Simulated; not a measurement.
# Na2La2Ti3O10 at 2 levels of theory: results, times and hardware

The system is a crystal of composition Na2La2Ti3O10. A run at the r²SCAN level (17 atoms, 9×9×9 k mesh) finished in 4.1 min, on 1 thread of an Arm Neoverse V1.

Starting cell: 17 atoms, space group I4/mmm, edges of 14.542 Å, angles of 164.8°, 164.8° and 21.5°, 12.36 Å³ per atom. Relaxation of the atoms, computed with an electronic-structure code. Further output: populations, fields on a grid and field gradients. Settings: plane waves to 420 eV with PAW; a 9×9×9 k mesh; no spin polarisation. PBE took 17 min on 1 thread of an Arm Neoverse V1. Result: gap 2.24 eV.

Cell: 17 atoms, space group I4/mmm, edges of 14.542 Å, angles of 164.8°, 164.8° and 21.5°, 12.36 Å³ per atom. Single point with forces, stress, populations and field gradients, run with an electronic-structure code. Settings: plane waves to 500 eV with PAW; a 9×9×9 k mesh; no spin polarisation. r²SCAN took 4.1 min on 1 thread of an Arm Neoverse V1. Result: gap 2.61 eV, pressure 0.2 GPa, largest force 0.320 eV/Å.

The r²SCAN run was launched with `dft run input.yaml --threads 1 --pin off --max-ram 3072MiB --backend cpu --events-out ev --progress --plain --runs-dir out`.

Times are wall-clock times, each measured once on a host shared with other jobs, which makes it rough. The program was a development build of December 2026, and later builds may differ in speed. Gaps are read on the k mesh, which can miss the band edges. Results belong to these settings; their convergence is not shown here.
